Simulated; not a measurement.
CH5BGeO at 10 levels of theory: results, times and hardware

CH5BGeO (SMILES [BH2][GeH2][CH]=O) has 9 atoms, and is taken here as neutral and with spin multiplicity 1. A run at the CCSD(T)/def2-SVP level (99 basis functions) took 60 s, on 1 thread of an Arm Neoverse V1.

Neighbour distances include: Ge–C 2.02 Å, B–Ge 2.05 Å, C–O 1.20 Å, Ge–H 1.53 to 1.54 Å. Single points, computed with an electronic-structure code. Settings: def2-SVP (99 functions). Each run used 1 thread of an Arm Neoverse V1.

Method   Energy (hartree)  Correlation energy (hartree)  HOMO–LUMO gap (eV)  Dipole (D)  Wall time  Notes
PBE      −2217.25269       –                             2.08                –           8.7 s
revPBE   −2217.55039       –                             2.12                –           9.0 s
r²SCAN   −2217.65962       –                             2.55                –           17 s
HF       −2215.25345       –                             11.01               2.94        7.5 s      also forces
B3LYP    −2217.80096       –                             3.78                –           11 s
BHLYP    −2217.64783       –                             6.46                –           13 s
PBE0     −2217.31783       –                             4.19                –           12 s
B2PLYP   −2217.22431       –                             –                   –           17 s       12 frozen orbitals
MP2      −2215.87438       −0.62093                      –                   –           5.7 s      12 frozen orbitals
CCSD(T)  −2215.93030       −0.67685                      –                   –           60 s       12 frozen orbitals

At the same numerical settings on the same kind of machine, r²SCAN took about 1.9 times as long as PBE, PBE0 about 1.3 times and B2PLYP about 2.0 times. No ratio to PBE is drawn for MP2 or CCSD(T), since the runs differ in settings. MP2 gives 92 % of the correlation energy of CCSD(T).

The CCSD(T) run was launched with:
    dft run run.yaml --threads 1 --pin off --max-ram 2610MiB --events-out events.jsonl --progress --plain --runs-dir runs

Each time is the wall time of a single run on a host shared with other jobs, which makes it rough. The program was a development build of December 2026, and later builds may differ in speed. Unless noted, its times include a search for a lower state from other starts. Results belong to these settings; their convergence is not shown here.
